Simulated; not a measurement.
# Timings for InGaN2: PBE, HSE06 and more

The system is a crystal of composition InGaN2. A run at the HSE06 level (8 atoms, 4×4×4 k mesh) needed 72 s, on 4 threads of an AMD EPYC 9B45 (Zen 5).

Cell: 8 atoms, space group Cm, edges of 6.435, 6.435 and 5.851 Å, angles of 117.5°, 117.5° and 30.2°, 13.38 Å³ per atom. Single points with forces, stress and bands on a path, computed with an electronic-structure code. Settings: no spin polarisation. Each one ran with 4 threads of an AMD EPYC 9B45 (Zen 5).
- PBE (plane waves to 420 eV with PAW; 8×8×6 mesh): 5.5 s; gap 0.49 eV, pressure 4.9 GPa, largest force 0.088 eV/Å
- r²SCAN (plane waves to 500 eV with PAW; 8×8×6 mesh; also fields on a grid): 10 s; gap 0.81 eV, pressure 0.0 GPa, largest force 0.001 eV/Å
- HSE06 (plane waves to 420 eV with PAW; 4×4×4 mesh): 72 s; gap 1.57 eV, pressure −0.9 GPa, largest force 0.161 eV/Å
- PBE0 (plane waves to 420 eV with PAW; 4×4×4 mesh): 70 s; gap 2.21 eV, pressure −1.0 GPa, largest force 0.163 eV/Å

No ratio to PBE is drawn for r²SCAN, HSE06 or PBE0, since the runs differ in settings.

Starting cell: 8 atoms, space group Cm, edges of 3.367, 5.832 and 6.401 Å, angles of 117.1°, 105.2° and 90°, 13.36 Å³ per atom. Relaxations of cell and atoms, computed with an electronic-structure code. Settings: a 6×6×6 k mesh; no spin polarisation.
- PBE (plane waves to 420 eV with PAW (an earlier set)): 50 s on 4 threads of an Arm Neoverse V1; relaxed volume 13.80 Å³/atom, gap 0.36 eV
- r²SCAN (plane waves to 500 eV with PAW (an earlier set)): 78 s on 4 threads of an Arm Neoverse V2; relaxed volume 13.39 Å³/atom, gap 0.81 eV

No ratio is drawn from the two times, since the runs differ in hardware and settings.

The HSE06 run was launched with `dft run input.yaml --threads 4 --pin off --max-ram 6451MiB --backend cpu --events-out ev --progress --plain --runs-dir out`.

Times are wall-clock times, each measured once on a shared host, where other jobs can slow it. The program was a development build of December 2026, and later builds may differ in speed. Gaps are read on the k mesh, which can miss the band edges. The results hold for the settings shown, and need not be converged.
